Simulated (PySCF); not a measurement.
# What PBE0 and HSE06 cost for C5H9N

C5H9N (SMILES C#CC(C)NC) has 15 atoms, and is taken here as neutral and with spin multiplicity 1. An NMR calculation at the HSE06/pcSseg-1 level (147 basis functions) needed 30 s in PySCF, on 1 thread of an Arm Neoverse V1.

Neighbour distances: C–N 1.45 to 1.46 Å, C–C 1.20 to 1.53 Å, N–H 1.02 Å, C–H 1.05 to 1.10 Å. NMR calculations with field gradients, run with PySCF 2.14.0 (with in-house routines). Settings: pcSseg-1 (147 functions); density fitting. Hardware for each run: 1 thread of an Arm Neoverse V1.

| Method | Mean C shielding (ppm) | Mean H shielding (ppm) | HOMO–LUMO gap (eV) | Wall time |
| --- | --- | --- | --- | --- |
| HSE06 | 129.8 | 29.86 | 6.94 | 30 s |
| PBE0 | 130.6 | 29.85 | 7.73 | 16 s |

No ratio is drawn from the two times, since the runs differ in settings.

Times are wall-clock times, each measured once on a host shared with other jobs, which makes it rough. The results hold for the settings shown, and need not be converged.
